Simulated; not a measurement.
# The cost of calculations on TlCl2

TlCl2 has 3 atoms, and is taken here with a charge of −1 and with spin multiplicity 3, which need not be its ground state. A run at the PBE0-D4/def2-TZVPD level (148 basis functions) took 3.1 s, on 4 threads of an Arm Neoverse V2. Every run below took under ten seconds.

Neighbour distances: Tl–Cl 2.47 Å. Single points, run with an electronic-structure code. Settings: def2-TZVPD (148 functions); unrestricted; no search from other starts; core potential. Each one ran with 4 threads of an Arm Neoverse V2.

| Method | Energy (hartree) | Wall time | Notes |
| --- | --- | --- | --- |
| PBE-D4 | −1092.69099 | 1.9 s | started from an earlier run |
| r²SCAN-D4 | −1093.04984 | 4.4 s | started from an earlier run |
| PBE0-D4 | −1092.72452 | 3.1 s |  |

No ratio to PBE-D4 is drawn for r²SCAN-D4 or PBE0-D4, because of different settings or a start from an earlier run. The highest filled level lies above zero in at least one run, where the extra charge is then held only by the finite basis.

The PBE0-D4 run was launched with `dft run in.yaml --threads 4 --pin off --events-out ev --progress --plain --max-ram 3916MiB`.

Each time is the wall time of a single run on a host shared with other jobs, which makes it rough. The times of the program are those of a development build of December 2026. Results belong to these settings; their convergence is not shown here.
